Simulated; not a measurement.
# What r²SCAN and PBE0 cost for GaGeNH2F2

GaGeNH2F2 has 7 atoms, and is taken here as neutral and with spin multiplicity 3, which need not be its ground state. A run at the PBE0/def2-TZVPD level (243 basis functions) took 54 s, on 2 threads of an Intel Xeon Platinum 8259CL (Cascade Lake).

Neighbour distances include: Ga–Ge 2.94 Å, Ge–F 1.94 Å, Ga–F 1.77 to 2.03 Å, Ge–N 1.79 Å. Single point, run with an electronic-structure code. Settings: def2-TZVPD (243 functions); unrestricted. PBE0 took 54 s on 2 threads of an Intel Xeon Platinum 8259CL (Cascade Lake). Result: energy −4256.84596 hartree.

Another geometry was used too. Neighbour distances include: Ga–Ge 2.97 Å, Ge–F 2.06 Å, Ga–F 1.74 to 2.09 Å, Ge–N 1.76 Å. Single point, run with an electronic-structure code. Settings: def2-SVP (116 functions); unrestricted; no search from other starts. r²SCAN-D4 took 5.4 s on 2 threads of an Intel Xeon Platinum 8259CL (Cascade Lake). Result: energy −4256.66052 hartree.

The PBE0/def2-TZVPD run was launched with `dft run input.yaml --threads 2 --pin off --max-ram 4350MiB --events-out events.jsonl --progress --plain --runs-dir runs`.

Times are wall-clock times, each measured once on a shared host, where other jobs can slow it. The times of the program are those of a development build of December 2026. Unless noted, its times include a search for a lower state from other starts. Results belong to these settings; their convergence is not shown here.
